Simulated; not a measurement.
Al2NH at 12 levels of theory: results, times and hardware

Al2NH has 4 atoms, and is taken here with a charge of +1 and with spin multiplicity 2. A run at the CCSDT(Q)/cc-pVDZ level (55 basis functions) finished in 3.1 min, on 1 thread of an Arm Neoverse V1.

Neighbour distances: Al–Al 2.59 Å, Al–N 1.75 Å, Al–H 1.60 Å. Single points, run with an electronic-structure code. Settings: cc-pVDZ (55 functions). Each one ran with 1 thread of an Arm Neoverse V1.

Method         Energy (hartree)  Correlation energy (hartree)  Wall time  Notes
PBE            −539.43297        –                             20 s       unrestricted
r²SCAN         −539.68302        –                             51 s       unrestricted; also forces
HF             −538.51967        –                             5.5 s      unrestricted
B3LYP          −539.81052        –                             20 s       unrestricted
CAM-B3LYP      −539.74258        –                             19 s       unrestricted
r²SCANh        −539.67650        –                             55 s       unrestricted
B2PLYP         −539.47884        –                             26 s       11 frozen orbitals; unrestricted
MP2            −538.68962        −0.16995                      6.0 s      11 frozen orbitals; unrestricted
RPA@PBE        −538.87015        −0.41951                      28 s       11 frozen orbitals; unrestricted
MRCISD+Q(9,9)  −538.73583        –                             73 s       frozen core; restricted open-shell
CCSD(T)        −538.73783        −0.21816                      36 s       11 frozen orbitals; unrestricted; also forces
CCSDT(Q)       −538.74192        −0.22225                      3.1 min    11 frozen orbitals; unrestricted

No ratio to PBE is drawn for the higher levels, because of different settings or searches for a lower state. ⟨S²⟩ of the unrestricted determinant reaches 1.79, against 0.75 for a pure spin state. CCSDT(Q) lies 4.09 millihartree below CCSD(T). The T1 diagnostic reaches 0.082, so coupled cluster is less dependable here than usual.

The CCSDT(Q) run was launched with:
    dft run in.yaml --threads 1 --pin off --events-out ev --progress --plain --max-ram 2393MiB

Times are wall-clock times, each measured once on a shared host, where other jobs can slow it. The times of the program are those of a development build of December 2026. Unless noted, its times include a search for a lower state from other starts. Results belong to these settings; their convergence is not shown here.
